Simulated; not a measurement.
# What PBE and RPA@PBE cost for Mo3Te14

Mo3Te14 has 17 atoms, and is taken here as neutral and with spin multiplicity 1. A run at the RPA@PBE/def2-SVP level (457 basis functions) finished in 18 s, on one NVIDIA H100 GPU and 2 threads of an AMD EPYC 7R13 (Zen 3), building on an earlier run. Every run below took under a minute.

Neighbour distances: Te–Te 2.70 to 3.24 Å, Mo–Te 2.70 to 2.81 Å, Mo–Mo 2.89 to 2.96 Å. Single points, computed with an electronic-structure code. Settings: def2-SVP (457 functions); no search from other starts; core potential; started from an earlier run. Each run used one NVIDIA H100 GPU and 2 threads of an AMD EPYC 7R13 (Zen 3).

| Method | Energy (hartree) | Correlation energy (hartree) | HOMO–LUMO gap (eV) | Dipole (D) | Wall time | Notes |
| --- | --- | --- | --- | --- | --- | --- |
| PBE-D4 | −3957.81515 | – | 0.50 | – | 5.5 s | density fitting |
| r²SCAN-D4 | −3959.23436 | – | 0.63 | 3.88 | 11 s | density fitting; also forces |
| PBE0-D4 | −3957.81895 | – | 1.64 | – | 10 s | density fitting |
| MP2 | −3944.22076 | −3.54826 | – | – | 47 s | 56 frozen orbitals |
| RPA@PBE | −3944.93646 | −4.53277 | – | – | 18 s | 56 frozen orbitals |

No ratio to PBE-D4 is drawn for the higher levels, because of different settings or a start from an earlier run.

The RPA@PBE run was launched with `dft run in.yaml --threads 2 --pin off --events-out ev --progress --plain --max-ram 22528MiB --backend cuda --devices 0, --max-vram 18GiB`.

Each time is the wall time of a single run on a host shared with other jobs, which makes it rough. Other jobs may have used the GPU too. The times of the program are those of a development build of December 2026. Results belong to these settings; their convergence is not shown here.
